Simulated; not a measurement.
# Ru2Al6 at 6 levels of theory: results, times and hardware

Ru2Al6 has 8 atoms, and is taken here as neutral and with spin multiplicity 1. A run at the CCSD(T)/def2-SVP level (170 basis functions) took 3.8 min, on 4 threads of an Arm Neoverse V1, building on an earlier run. Every run below took under five minutes.

Neighbour distances: Ru–Ru 3.58 Å, Ru–Al 2.36 to 2.57 Å, Al–Al 2.69 to 2.89 Å. Single points, run with an electronic-structure code. Settings: no search from other starts; core potential; started from an earlier run. Each run used 4 threads of an Arm Neoverse V1.

| Method | Basis | Energy (hartree) | Correlation energy (hartree) | HOMO–LUMO gap (eV) | Wall time | Notes |
| --- | --- | --- | --- | --- | --- | --- |
| PBE-D4 | def2-TZVP (302 functions) | −1643.93443 | – | 1.10 | 9.0 s |  |
| r²SCAN-D4 | def2-TZVP (302 functions) | −1644.54313 | – | 1.22 | 21 s |  |
| PBE0-D4 | def2-TZVP (302 functions) | −1643.89649 | – | 2.26 | 20 s |  |
| r²SCANh-D4 | def2-TZVP (302 functions) | −1644.46366 | – | 1.69 | 30 s |  |
| MP2 | def2-TZVP (302 functions) | −1641.52490 | −1.92849 | – | 2.3 min | 30 frozen orbitals |
| CCSD(T) | def2-SVP (170 functions) | −1640.51865 | −1.48084 | – | 3.8 min | 30 frozen orbitals |

No ratio to PBE-D4/def2-TZVP is drawn for the higher levels, because of different settings or a start from an earlier run. The T1 diagnostic reaches 0.060, so coupled cluster is less dependable here than usual.

The CCSD(T)/def2-SVP run was launched with `dft run in.yaml --threads 4 --pin off --events-out ev --progress --plain --max-ram 6963MiB`.

Times are wall-clock times, each measured once on a host shared with other jobs, which makes it rough. The times of the program are those of a development build of December 2026. The results hold for the settings shown, and need not be converged.
